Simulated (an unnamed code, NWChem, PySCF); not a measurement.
C2H5BrSn: results and run times by method

C2H5BrSn (SMILES C[CH2][Sn][Br]) has 9 atoms, and is taken here as neutral and with spin multiplicity 1. A run at the CCSD(T)/def2-TZVPP level (230 basis functions) finished in 54 s in the unnamed code, on 4 threads of an Intel Xeon 6975P-C (Granite Rapids).

Neighbour distances: Sn–Br 2.54 Å, Sn–C 2.19 Å, C–C 1.52 Å, C–H 1.09 to 1.10 Å. Single points, computed with the unnamed code. Settings: core potential. Each run used 4 threads of an Intel Xeon 6975P-C (Granite Rapids).

Method        Basis                       Energy (hartree)  Correlation energy (hartree)  HOMO–LUMO gap (eV)  Dipole (D)  Wall time  Notes
BLYP-D4       def2-TZVPP (230 functions)  −2867.70554       –                             1.85                –           1.1 s
revPBE-D4     def2-TZVPP (230 functions)  −2867.58311       –                             1.97                –           1.1 s
B97M-V        def2-TZVPP (230 functions)  −2867.29575       –                             2.13                –           4.6 s
r²SCAN-D4     def2-TZVPP (230 functions)  −2867.77486       –                             2.22                2.81        2.5 s      also forces
CAM-B3LYP-D4  def2-TZVPP (230 functions)  −2867.82546       –                             5.74                –           2.2 s
HSE06-D4      def2-TZVPP (230 functions)  −2867.37230       –                             2.88                –           1.9 s
PBE0-D4       def2-TZVPP (230 functions)  −2867.37467       –                             3.63                –           1.8 s
PBE-QIDH      def2-TZVPP (230 functions)  −2866.84888       –                             –                   –           3.6 s      15 frozen orbitals
MP2           def2-QZVPP (435 functions)  −2866.03949       −1.48946                      –                   –           14 s       15 frozen orbitals
RPA@PBE       def2-TZVPP (230 functions)  −2865.87229       −1.42994                      –                   –           3.3 s      15 frozen orbitals
CCSD(T)       def2-TZVPP (230 functions)  −2865.48636       −0.99114                      –                   –           54 s       15 frozen orbitals

On like hardware and at like settings, PBE-QIDH/def2-TZVPP took about 3.3 times as long as BLYP-D4/def2-TZVPP, RPA@PBE/def2-TZVPP about 3.0 times and CCSD(T)/def2-TZVPP about 49 times. No ratio to BLYP-D4/def2-TZVPP is drawn for r²SCAN-D4/def2-TZVPP or MP2/def2-QZVPP, since the runs differ in settings.

Neighbour distances: Sn–Br 2.54 Å, Sn–C 2.19 Å, C–C 1.52 Å, C–H 1.09 to 1.10 Å. Single points with forces, computed with PySCF 2.14.0. Settings: def2-TZVP (190 functions); core potential. Hardware for each run: 1 thread of an Intel Xeon at 2.7 GHz.

Method     Energy (hartree)  HOMO–LUMO gap (eV)  Dipole (D)
BLYP       −2867.68532       1.85                2.70
CAM-B3LYP  −2867.81607       5.74                3.03

The geometry is the same as just above. Single points with forces, computed with NWChem 7.3.0. Settings: def2-SVP (111 functions); core potential. Each run used 1 thread of an AMD EPYC 7R13 (Zen 3).

Method  Energy (hartree)  HOMO–LUMO gap (eV)  Dipole (D)
BLYP    −2867.26673       –                   –
HF      −2864.08460       8.58                3.17
PBE0    −2866.95994       3.61                2.80

On like hardware and at like settings, PBE0 took about as long as BLYP.

The CCSD(T)/def2-TZVPP run was launched with:
    dft run in.yaml --threads 4 --pin off --events-out ev --progress --plain --max-ram 10444MiB

Times are wall-clock times, each measured once on a host shared with other jobs, which makes it rough. The unnamed code was a development build of December 2026, and later builds may differ in speed. Unless noted, its times include a search for a lower state from other starts. The results hold for the settings shown, and need not be converged.
